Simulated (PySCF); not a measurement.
# AlBr2Cl at 9 levels of theory: results, times and hardware

AlBr2Cl has 4 atoms, and is taken here as neutral and with spin multiplicity 1. A run at the CCSD(T)/def2-TZVPP level (180 basis functions) finished in 2.6 min in PySCF, on 2 threads of an Intel Xeon Platinum 8259CL (Cascade Lake).

Neighbour distances: Al–Br 2.23 Å, Al–Cl 2.07 Å. Single points, computed with PySCF 2.14.0. Settings: def2-TZVPP (180 functions); density fitting. Each one ran with 2 threads of an Intel Xeon Platinum 8259CL (Cascade Lake).

| Method | Energy (hartree) | Correlation energy (hartree) | HOMO–LUMO gap (eV) | Dipole (D) | Wall time | Notes |
| --- | --- | --- | --- | --- | --- | --- |
| PBE-D4 | −5850.07970 | – | 5.19 | 0.17 | 15 s |  |
| SVWN5 | −5841.56403 | – | 5.05 | 0.15 | 11 s |  |
| r²SCAN-D4 | −5851.09349 | – | 5.94 | 0.15 | 19 s |  |
| B3LYP-D4 | −5851.27262 | – | 6.77 | 0.15 | 11 s |  |
| PBE0-D4 | −5850.32026 | – | 7.32 | 0.16 | 11 s |  |
| ωB97M-V | −5850.85666 | – | 11.25 | 0.11 | 45 s |  |
| B2PLYP | −5850.09595 | – | – | – | 11 s | 38 frozen orbitals |
| MP2 | −5847.06720 | −0.56976 | – | – | 3.9 s | 38 frozen orbitals |
| CCSD(T) | −5847.13855 | −0.64111 | – | – | 2.6 min | 38 frozen orbitals |

With matching settings and hardware, B2PLYP took about 0.70 times as long as PBE-D4, MP2 about 0.26 times and CCSD(T) about 10 times. A ratio under one can come from fewer iterations or a quieter host. MP2 gives 89 % of the correlation energy of CCSD(T).

The CCSD(T) run was launched with `python input.py`.

Times are wall-clock times, each measured once on a shared host, where other jobs can slow it. Results belong to these settings; their convergence is not shown here.
